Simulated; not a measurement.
# How long does PBE0 take for C2H3Si?

C2H3Si has 6 atoms, and is taken here as neutral and with spin multiplicity 2. A geometry optimisation at the PBE0-D4/def2-SVPD level (88 basis functions) took 28 s, on 2 threads of an Arm Neoverse V1. Every run below took under a minute.

Neighbour distances at the start: Si–C 1.89 Å, C–C 1.26 Å, Si–H 1.47 to 1.48 Å, C–H 1.09 to 1.25 Å. Geometry optimisation, run with an electronic-structure code. Settings: def2-SVPD (88 functions); unrestricted. PBE0-D4 took 28 s on 2 threads of an Arm Neoverse V1. Result: energy −366.95174 hartree, dipole 3.02 D.

Neighbour distances at the start: Si–C 1.81 Å, C–C 1.21 Å, Si–H 1.45 Å, C–H 1.09 to 1.25 Å. Geometry optimisation, computed with an electronic-structure code. Settings: def2-SVP (61 functions); unrestricted. PBE-D4 took 35 s on 1 thread of an Arm Neoverse V2. Result: energy −366.98621 hartree, dipole 0.47 D.

The PBE0-D4/def2-SVPD run was launched with `dft run input.yaml --threads 2 --pin off --max-ram 3072MiB --backend cpu --events-out ev --progress --plain --runs-dir out`.

Times are wall-clock times, each measured once on a shared host, where other jobs can slow it. The program was a development build of December 2026, and later builds may differ in speed. Unless noted, its times include a search for a lower state from other starts. The results hold for the settings shown, and need not be converged.
